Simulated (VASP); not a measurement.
# What PBE and r²SCAN cost for Fe3AlH

The system is a crystal of composition Fe3AlH. A run at the r²SCAN level (5 atoms, 10×10×10 k mesh) needed 11 min in VASP, with 1 MPI rank on an Intel Xeon Platinum 8259CL (Cascade Lake).

Cell: 5 atoms, space group Pm-3m, edges of 3.700 Å, angles of 90°, 10.13 Å³ per atom. Single points with populations, run with VASP 6.6.1. Settings: a 10×10×10 k mesh; spin-polarised.
- PBE (plane waves to 600 eV with PAW (Al, Fe, H)): 81 s with 1 MPI rank on an Intel Xeon Platinum 8488C (Sapphire Rapids); no gap, pressure −2.6 GPa, net moment 6.18 μB
- r²SCAN (plane waves to 520 eV with PAW (Al, Fe, H)): 11 min with 1 MPI rank on an Intel Xeon Platinum 8259CL (Cascade Lake); no gap, pressure 0.7 GPa, net moment 7.37 μB

No cost ratio is given, since the runs differ in hardware and settings. The time of r²SCAN includes a first step with PBE, which took 3.0 min.

Each step of the r²SCAN run was launched with `mpirun -np 1 vasp_std > vasp.out`.

Times are wall-clock times, each measured once on a shared host, where other jobs can slow it. Results belong to these settings; their convergence is not shown here.
